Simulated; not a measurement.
Timings for Ca2SnS4: PBE, HSE06 and more

The system is a crystal of composition Ca2SnS4. A run at the HSE06 level (7 atoms, 2×2×4 k mesh) needed 76 s, on 4 threads of an Arm Neoverse V1. Every run below took under five minutes.

Cell: 7 atoms, space group Cmmm, edges of 6.962, 6.962 and 3.850 Å, angles of 90°, 90° and 108.4°, 25.29 Å³ per atom. Single points with forces, stress and bands on a path, computed with an electronic-structure code. Settings: no spin polarisation. Each run used 4 threads of an Arm Neoverse V1.

Method  Basis        k mesh  Gap (eV)  Pressure (GPa)  Largest force (eV/Å)  Wall time  Notes
PBE     PAW, 420 eV  4×4×6   1.14      1.1             0.169                 11 s       also fields on a grid
r²SCAN  PAW, 500 eV  4×4×6   1.48      0.0             0.004                 13 s
HSE06   PAW, 420 eV  2×2×4   2.07      −0.3            0.184                 76 s
PBE0    PAW, 420 eV  2×2×4   2.77      −0.4            0.199                 68 s

No ratio to PBE is drawn for r²SCAN, HSE06 or PBE0, since the runs differ in settings.

Starting cell: 7 atoms, space group Cmmm, edges of 6.905, 6.905 and 3.817 Å, angles of 90°, 90° and 108.5°, 24.66 Å³ per atom. Relaxation of cell and atoms, run with an electronic-structure code. Further output: fields on a grid. Settings: plane waves to 500 eV with PAW; a 4×4×6 k mesh; no spin polarisation. r²SCAN+rVV10 took 61 s on 2 threads of an AMD EPYC 7R13 (Zen 3). Result: relaxed volume 24.89 Å³/atom, gap 1.45 eV.

The HSE06 run was launched with:
    dft run input.yaml --threads 4 --pin off --max-ram 5529MiB --backend cpu --events-out ev --progress --plain --runs-dir out

Times are wall-clock times, each measured once on a host shared with other jobs, which makes it rough. The program was a development build of December 2026, and later builds may differ in speed. Gaps are read on the k mesh, which can miss the band edges. Results belong to these settings; their convergence is not shown here.
